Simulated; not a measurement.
# Timings for C2H4OS: LDA, CCSD(T) and more

C2H4OS (SMILES C1OCS1) has 8 atoms, and is taken here as neutral and with spin multiplicity 1. A run at the CCSD(T)/def2-TZVPP level (191 basis functions) needed 16 s, on 2 threads of an Intel Xeon Platinum 8581C (Emerald Rapids). Every run below took under a minute.

Neighbour distances: C–S 1.83 Å, C–O 1.42 Å, C–H 1.09 Å. Single points, computed with an electronic-structure code. Each one ran with 2 threads of an Intel Xeon Platinum 8581C (Emerald Rapids).

| Method | Basis | Energy (hartree) | Correlation energy (hartree) | HOMO–LUMO gap (eV) | Dipole (D) | Wall time | Notes |
| --- | --- | --- | --- | --- | --- | --- | --- |
| LDA | def2-TZVPP (191 functions) | −549.42248 | – | 3.77 | – | 0.80 s |  |
| BLYP-D4 | def2-TZVPP (191 functions) | −552.01663 | – | 3.88 | – | 1.4 s |  |
| B97M-V | def2-TZVPP (191 functions) | −551.93220 | – | 4.51 | – | 4.8 s |  |
| r²SCAN-D4 | def2-TZVPP (191 functions) | −551.94480 | – | 4.36 | 0.18 | 2.6 s | also forces |
| HSE06-D4 | def2-TZVPP (191 functions) | −551.73474 | – | 5.43 | – | 2.0 s |  |
| PBE0-D4 | def2-TZVPP (191 functions) | −551.75029 | – | 6.22 | – | 1.7 s |  |
| r²SCAN0-D4 | def2-TZVPP (191 functions) | −551.92127 | – | 6.51 | – | 2.8 s |  |
| B2PLYP | def2-TZVPP (191 functions) | −551.80824 | – | – | – | 3.2 s | 8 frozen orbitals |
| MP2 | def2-QZVPP (361 functions) | −551.29181 | −0.79530 | – | – | 13 s | 8 frozen orbitals |
| RPA@PBE | def2-TZVPP (191 functions) | −551.62936 | −1.19711 | – | – | 3.4 s | 8 frozen orbitals |
| CCSD(T) | def2-TZVPP (191 functions) | −551.28427 | −0.80616 | – | – | 16 s | 8 frozen orbitals |

At the same numerical settings on the same kind of machine, B2PLYP/def2-TZVPP took about 2.3 times as long as BLYP-D4/def2-TZVPP, RPA@PBE/def2-TZVPP about 2.5 times and CCSD(T)/def2-TZVPP about 12 times. No ratio to BLYP-D4/def2-TZVPP is drawn for r²SCAN-D4/def2-TZVPP or MP2/def2-QZVPP, since the runs differ in settings.

The CCSD(T)/def2-TZVPP run was launched with `dft run in.yaml --threads 2 --pin off --events-out ev --progress --plain --max-ram 4352MiB`.

Times are wall-clock times, each measured once on a host shared with other jobs, which makes it rough. The program was a development build of December 2026, and later builds may differ in speed. Unless noted, its times include a search for a lower state from other starts. The results hold for the settings shown, and need not be converged.
